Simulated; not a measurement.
# WZn15Sn16P32: results and run times by method

The system is a supercell of composition WZn15Sn16P32 with a charge of +2 per cell. A run at the HSE06 level (64 atoms, 1×1×1 shifted k mesh) took 62 s, on one NVIDIA GB300 GPU and 8 threads of an Arm Neoverse V2. Every run below took under five minutes.

Cell: 64 atoms, edges of 11.244, 11.244 and 11.281 Å, angles of 90°, 22.28 Å³ per atom. Single point with forces, populations and analysis of states, computed with an electronic-structure code. Settings: plane waves to 420 eV with PAW; a 1×1×1 shifted k mesh; no spin polarisation; symmetry off. HSE06 took 62 s on one NVIDIA GB300 GPU and 8 threads of an Arm Neoverse V2. Result: gap 0.63 eV, largest force 0.427 eV/Å.

Starting cell: 64 atoms, edges of 11.244, 11.244 and 11.281 Å, angles of 90°, 22.28 Å³ per atom. Its atoms' positions may differ from those above. Relaxation of the atoms, computed with an electronic-structure code. Further output: populations. Settings: plane waves to 420 eV with PAW; a 1×1×1 shifted k mesh; no spin polarisation; symmetry off. PBEsol took 9.7 s on one NVIDIA GB300 GPU and 8 threads of an Arm Neoverse V2. Result: gap 0.05 eV.

The HSE06 run was launched with `dft run in.yaml --threads 8 --pin off --max-ram 118750MiB --runs-dir r --events-out ev --progress --plain --backend cuda --devices 0,`.

Each time is the wall time of a single run on a host shared with other jobs, which makes it rough. Other jobs may have used the GPU too. The times of the program are those of a development build of December 2026. Gaps lie between the cell's highest filled and lowest empty level on the k mesh. Results belong to these settings; their convergence is not shown here.
